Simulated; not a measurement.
The cost of calculations on C12H6N4S4

C12H6N4S4 has 26 atoms, and is taken here with a charge of +1 and with spin multiplicity 2. A run at the PBE0-D4/def2-TZVP level (680 basis functions) needed 16 s, on one NVIDIA H100 GPU and 2 threads of an AMD EPYC 7R13 (Zen 3). Every run below took under a minute.

Neighbour distances: C–S 1.73 to 1.77 Å, C–N 1.31 to 1.36 Å, C–C 1.38 to 1.45 Å, C–H 1.10 Å. Single points, run with an electronic-structure code. Settings: def2-TZVP (680 functions); unrestricted; no search from other starts; density fitting. Hardware for each run: one NVIDIA H100 GPU and 2 threads of an AMD EPYC 7R13 (Zen 3).

Method   Energy (hartree)  Wall time  Notes
BLYP-D4  −2272.58704       11 s       started from an earlier run
PBE-D4   −2271.28134       11 s       started from an earlier run
PBE0-D4  −2271.39056       16 s

No ratio to PBE-D4 is drawn for PBE0-D4, since the runs differ in settings.

The PBE0-D4 run was launched with:
    dft run in.yaml --threads 2 --pin off --events-out ev --progress --plain --max-ram 32768MiB --backend cuda --devices 0, --max-vram 18GiB

Each time is the wall time of a single run on a shared host, where other jobs can slow it. Other jobs may have used the GPU too. The times of the program are those of a development build of December 2026. The results hold for the settings shown, and need not be converged.
